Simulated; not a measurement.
# C2H6ClFSn: results and run times by method

C2H6ClFSn (SMILES [F][SnH2][CH2]CCl) has 11 atoms, and is taken here as neutral and with spin multiplicity 1. A run at the r²SCAN-D4/def2-SVP level (116 basis functions) finished in 1.7 s, on 2 threads of an Intel Xeon Platinum 8375C (Ice Lake). Every run below took under ten seconds.

Neighbour distances include: Sn–F 1.96 Å, Sn–C 2.19 Å, C–Cl 1.77 Å, C–C 1.51 Å. Single points, computed with an electronic-structure code. Hardware for each run: 2 threads of an Intel Xeon Platinum 8375C (Ice Lake).
- r²SCAN-D4 (def2-SVP, 116 functions; no search from other starts; core potential): 1.7 s; energy −853.84099 hartree, HOMO–LUMO gap 6.27 eV
- HF (STO-3G, 57 functions): 0.59 s; energy −6594.23348 hartree

No ratio is drawn from the two times, since the runs differ in settings.

The r²SCAN-D4/def2-SVP run was launched with `dft run input.yaml --threads 2 --pin off --max-ram 4350MiB --events-out events.jsonl --progress --plain --runs-dir runs`.

Each time is the wall time of a single run on a shared host, where other jobs can slow it. The program was a development build of December 2026, and later builds may differ in speed. Unless noted, its times include a search for a lower state from other starts. The results hold for the settings shown, and need not be converged.
